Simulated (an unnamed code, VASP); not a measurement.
# Sn2Ge18: results and run times by method

The system is an interface cell of composition Sn2Ge18. A run at the HSE06+SOC level (20 atoms, 4×3×1 k mesh) needed 71 s in the unnamed code, on one NVIDIA GB200 GPU and 8 threads of an Arm Neoverse V2.

Cell: 20 atoms, edges of 4.013, 5.676 and 20.788 Å, angles of 90°. Single point with forces, populations and analysis of states, run with the unnamed code. Settings: plane waves to 420 eV with PAW; a 4×3×1 k mesh; noncollinear spin. HSE06+SOC took 71 s on one NVIDIA GB200 GPU and 8 threads of an Arm Neoverse V2. Result: gap 0.17 eV, largest force 0.371 eV/Å.

The cell is the same as above. Single point with forces and stress, run with VASP 6.6.1. Settings: plane waves to 410 eV with PAW (Ge_d, Sn_d); a 6×4×1 k mesh; no spin polarisation; PBEsol. Result: no gap, largest force 0.015 eV/Å.

The HSE06+SOC run was launched with `dft run in.yaml --threads 8 --pin off --max-ram 118750MiB --runs-dir r --events-out ev --progress --plain --backend cuda --devices 0, --max-vram 170GiB`.

Times are wall-clock times, each measured once on a shared host, where other jobs can slow it. Other jobs may have used the GPU too. The times of the unnamed code are those of a development build of December 2026. With spin, its times can include a search for a lower state. Gaps lie between the cell's highest filled and lowest empty level on the k mesh. The results hold for the settings shown, and need not be converged.
